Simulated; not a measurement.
# CH6OSi2: results and run times by method

CH6OSi2 (SMILES [C-]#[O+].[SiH3][SiH3]) has 10 atoms, and is taken here as neutral and with spin multiplicity 1. A run at the CCSD(T)/def2-TZVPPD level (275 basis functions) took 2.1 min, on 4 threads of an Arm Neoverse V1. Every run below took under five minutes.

Neighbour distances: Si–Si 2.34 Å, C–O 1.12 Å, Si–H 1.49 Å. No bond of normal length joins CO and Si2H6, which come within 3.33 Å. Single points, run with an electronic-structure code. Each one ran with 4 threads of an Arm Neoverse V1.

| Method | Basis | Energy (hartree) | Correlation energy (hartree) | HOMO–LUMO gap (eV) | Wall time | Notes |
| --- | --- | --- | --- | --- | --- | --- |
| PBE-D4 | def2-TZVPPD (275 functions) | −695.51477 | – | – | 2.1 s |  |
| revPBE-D4 | def2-TZVPPD (275 functions) | −695.81620 | – | – | 2.1 s |  |
| B97M-V | def2-TZVPPD (275 functions) | −695.78487 | – | – | 8.0 s |  |
| r²SCAN-D4 | def2-TZVPPD (275 functions) | −695.83304 | – | – | 3.7 s |  |
| HF | STO-3G (34 functions) | −685.91699 | – | – | 0.10 s |  |
| HSE06-D4 | def2-TZVPPD (275 functions) | −695.55628 | – | – | 3.3 s |  |
| PBE0-D4 | def2-TZVPPD (275 functions) | −695.57605 | – | 7.54 | 3.2 s |  |
| ωB97M-V | def2-TZVPPD (275 functions) | −695.86263 | – | – | 9.0 s |  |
| B2PLYP | def2-TZVPPD (275 functions) | −695.62969 | – | – | 6.0 s | 12 frozen orbitals |
| MP2 | def2-QZVPPD (479 functions) | −694.83877 | −0.66516 | – | 18 s | 12 frozen orbitals |
| CCSD(T) | def2-TZVPPD (275 functions) | −694.85316 | −0.70214 | – | 2.1 min | 12 frozen orbitals |

With matching settings and hardware, ωB97M-V/def2-TZVPPD took about 4.3 times as long as PBE-D4/def2-TZVPPD, B2PLYP/def2-TZVPPD about 2.8 times and CCSD(T)/def2-TZVPPD about 59 times. No ratio to PBE-D4/def2-TZVPPD is drawn for MP2/def2-QZVPPD, since the runs differ in settings.

The CCSD(T)/def2-TZVPPD run was launched with `dft run in.yaml --threads 4 --pin off --events-out ev --progress --plain --max-ram 9574MiB`.

Times are wall-clock times, each measured once on a host shared with other jobs, which makes it rough. The program was a development build of December 2026, and later builds may differ in speed. Unless noted, its times include a search for a lower state from other starts. The results hold for the settings shown, and need not be converged.
